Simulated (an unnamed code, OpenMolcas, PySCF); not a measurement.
# CH4B at 14 levels of theory: results, times and hardware

CH4B has 6 atoms, and is taken here as neutral and with spin multiplicity 2. A run at the CCSD(T)/def2-TZVP level (86 basis functions) finished in 7.8 s in the unnamed code, on 1 thread of an Arm Neoverse V1.

Neighbour distances: B–C 1.54 Å, C–H 1.10 to 1.11 Å, B–H 1.21 Å. Single points, computed with the unnamed code. Settings: def2-TZVP (86 functions); unrestricted. Each one ran with 1 thread of an Arm Neoverse V1.

| Method | Energy (hartree) | Correlation energy (hartree) | Wall time | Notes |
| --- | --- | --- | --- | --- |
| PBE | −65.17973 | – | 1.7 s |  |
| SVWN5 | −64.59214 | – | 0.93 s |  |
| r²SCAN | −65.24366 | – | 3.6 s |  |
| HF | −64.82745 | – | 0.65 s |  |
| B3LYP | −65.29905 | – | 2.3 s |  |
| PBE0-D4 | −65.19934 | – | 2.2 s |  |
| ωB97M-V | −65.23718 | – | 9.0 s |  |
| B2PLYP | −65.21470 | – | 3.0 s | 2 frozen orbitals |
| MP2 | −65.07411 | −0.24665 | 0.79 s | 2 frozen orbitals |
| CCSD(T) | −65.11393 | −0.28648 | 7.8 s | 2 frozen orbitals |

No ratio to PBE is drawn for the higher levels, because of different settings or searches for a lower state. MP2 gives 86 % of the correlation energy of CCSD(T).

Another geometry was used too. Neighbour distances: B–C 1.54 Å, C–H 1.09 to 1.10 Å, B–H 1.20 Å. Single points, run with PySCF 2.14.0. Settings: 6-311+G** (68 functions); unrestricted. Each run used 1 thread of an Arm Neoverse V2.

| Method | Energy (hartree) | Correlation energy (hartree) | Dipole (D) | Notes |
| --- | --- | --- | --- | --- |
| PBE | −65.17406 | – | 1.35 |  |
| r²SCAN | −65.23795 | – | 1.25 |  |
| PBE0 | −65.19220 | – | 1.26 |  |
| B2PLYP | −65.20125 | – | – | 2 frozen orbitals |
| CCSD(T) | −65.08154 | −0.26023 | – | 2 frozen orbitals |

No ratio to PBE is drawn for the higher levels, since the runs differ in settings.

Another geometry was used too. Neighbour distances: B–C 1.55 Å, C–H 1.09 Å, B–H 1.17 Å. Single points, computed with OpenMolcas 26.06. Each run used 1 thread of an Arm Neoverse V2.

| Method | Basis | Energy (hartree) | Dipole (D) | Notes |
| --- | --- | --- | --- | --- |
| BLYP | aug-cc-pVDZ (82 functions) | −65.22397 | 1.19 | unrestricted; also forces |
| M06-2X | aug-cc-pVDZ (82 functions) | −65.23234 | 1.07 | unrestricted; also forces |
| CCSD | def2-SV(P) (36 functions) | −64.95487 | – | 2 frozen orbitals; restricted open-shell |

The CCSD(T)/def2-TZVP run was launched with `dft run job.yaml --threads 1 --pin off --max-ram 3480MiB --events-out events.jsonl --progress --plain --runs-dir runs`.

Each time is the wall time of a single run on a shared host, where other jobs can slow it. The unnamed code was a development build of December 2026, and later builds may differ in speed. Unless noted, its times include a search for a lower state from other starts. The results hold for the settings shown, and need not be converged.
